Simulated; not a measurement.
# CCuFO2: results and run times by method

CCuFO2 (SMILES O=C=[O+][Cu-][F]) has 5 atoms, and is taken here as neutral and with spin multiplicity 3, which need not be its ground state. A run at the PBE0/def2-TZVPD level (205 basis functions) needed 74 s, on 1 thread of an Arm Neoverse V1. Every run below took under five minutes.

Neighbour distances: Cu–F 1.75 Å, Cu–O 1.93 Å, C–O 1.15 to 1.17 Å. Single point, run with an electronic-structure code. Settings: def2-TZVPD (205 functions); unrestricted. PBE0 took 74 s on 1 thread of an Arm Neoverse V1. Result: energy −1928.43164 hartree.

Another geometry was used too. Neighbour distances: Cu–F 1.69 Å, Cu–O 1.83 Å, C–O 1.14 to 1.16 Å. Single point, computed with an electronic-structure code. Settings: def2-SVP (87 functions); unrestricted; no search from other starts. r²SCAN-D4 took 8.1 s on 1 thread of an Arm Neoverse V1. Result: energy −1928.21235 hartree.

The PBE0/def2-TZVPD run was launched with `dft run input.yaml --threads 1 --pin off --max-ram 2610MiB --events-out events.jsonl --progress --plain --runs-dir runs`.

Times are wall-clock times, each measured once on a shared host, where other jobs can slow it. The times of the program are those of a development build of December 2026. Unless noted, its times include a search for a lower state from other starts. The results hold for the settings shown, and need not be converged.
